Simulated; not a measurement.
# C2H8O2Si: results and run times by method

C2H8O2Si has 13 atoms, and is taken here with a charge of +1 and with spin multiplicity 2. A run at the PBE0-D4/def2-TZVP level (209 basis functions) finished in 26 s, on 4 threads of an Intel Xeon at 2.5 GHz. Every run below took under a minute.

Neighbour distances: Si–O 1.66 Å, C–O 1.40 Å, Si–H 1.49 Å, C–H 1.10 to 1.11 Å. Single points, run with an electronic-structure code. Settings: def2-TZVP (209 functions); unrestricted; no search from other starts. Hardware for each run: 4 threads of an Intel Xeon at 2.5 GHz.
- PBE-D4 (started from an earlier run): 13 s; energy −520.35538 hartree
- PBE0-D4: 26 s; energy −520.38038 hartree

No ratio is drawn from the two times, since the runs differ in settings.

The PBE0-D4 run was launched with `dft run in.yaml --threads 4 --pin off --events-out ev --progress --plain --max-ram 4787MiB`.

Each time is the wall time of a single run on a host shared with other jobs, which makes it rough. The program was a development build of December 2026, and later builds may differ in speed. Results belong to these settings; their convergence is not shown here.
